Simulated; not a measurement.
# What HF and r²SCAN cost for C3H12N2Si

C3H12N2Si (SMILES CNCC[SiH2]N) has 18 atoms, and is taken here as neutral and with spin multiplicity 1. A run at the r²SCAN-D4/def2-SVP level (148 basis functions) needed 2.0 s, on 4 threads of an Arm Neoverse V1. Every run below took under ten seconds.

Neighbour distances include: Si–N 1.72 Å, Si–C 1.90 Å, C–N 1.45 Å, C–C 1.52 Å. Single points, run with an electronic-structure code. Hardware for each run: 4 threads of an Arm Neoverse V1.

| Method | Basis | Energy (hartree) | Wall time | Notes |
| --- | --- | --- | --- | --- |
| r²SCAN-D4 | def2-SVP (148 functions) | −520.12516 | 2.0 s | no search from other starts |
| HF | STO-3G (46 functions) | −512.30982 | 0.18 s |  |

No cost ratio is given, since the runs differ in settings.

The r²SCAN-D4/def2-SVP run was launched with `dft run input.yaml --threads 4 --pin off --max-ram 7830MiB --events-out events.jsonl --progress --plain --runs-dir runs`.

Times are wall-clock times, each measured once on a host shared with other jobs, which makes it rough. The times of the program are those of a development build of December 2026. Unless noted, its times include a search for a lower state from other starts. Results belong to these settings; their convergence is not shown here.
